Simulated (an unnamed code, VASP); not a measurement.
# What r²SCAN cost for RuCo2

The system is a crystal of composition RuCo2. A relaxation of cell and atoms at the r²SCAN level (6 atoms, 10×10×10 k mesh) took 3.1 min in the unnamed code, on 2 threads of a virtual AMD Turin (Zen 5).

Starting cell: 6 atoms, space group Fd-3m, edges of 4.670 Å, angles of 60°, 12.00 Å³ per atom. Relaxation of cell and atoms, computed with the unnamed code. Further output: populations. Settings: plane waves to 500 eV with PAW; a 10×10×10 k mesh; spin-polarised. r²SCAN took 3.1 min on 2 threads of a virtual AMD Turin (Zen 5). Result: relaxed volume 12.03 Å³/atom, no gap, net moment 10.95 μB.

Starting cell: 6 atoms, space group Fd-3m, edges of 4.551 Å, angles of 60°, 11.11 Å³ per atom. Relaxation of cell and atoms, run with VASP 6.6.1. Further output: populations. Settings: plane waves to 600 eV with PAW (Co, Ru_pv); a 6×6×6 k mesh; spin-polarised; PBE with 1 MPI rank on a virtual AMD Turin. Result: relaxed volume 12.03 Å³/atom, no gap, net moment 8.24 μB.

A busy host probably lengthened the run of PBE.

The r²SCAN run was launched with `dft run input.yaml --threads 2 --pin off --max-ram 5120MiB --backend cpu --events-out ev --progress --plain --runs-dir out`.

Each time is the wall time of a single run on a host shared with other jobs, which makes it rough. The unnamed code was a development build of December 2026, and later builds may differ in speed. With spin, its times can include a search for a lower state. Some runs may not have reached the lowest state. Results belong to these settings; their convergence is not shown here.
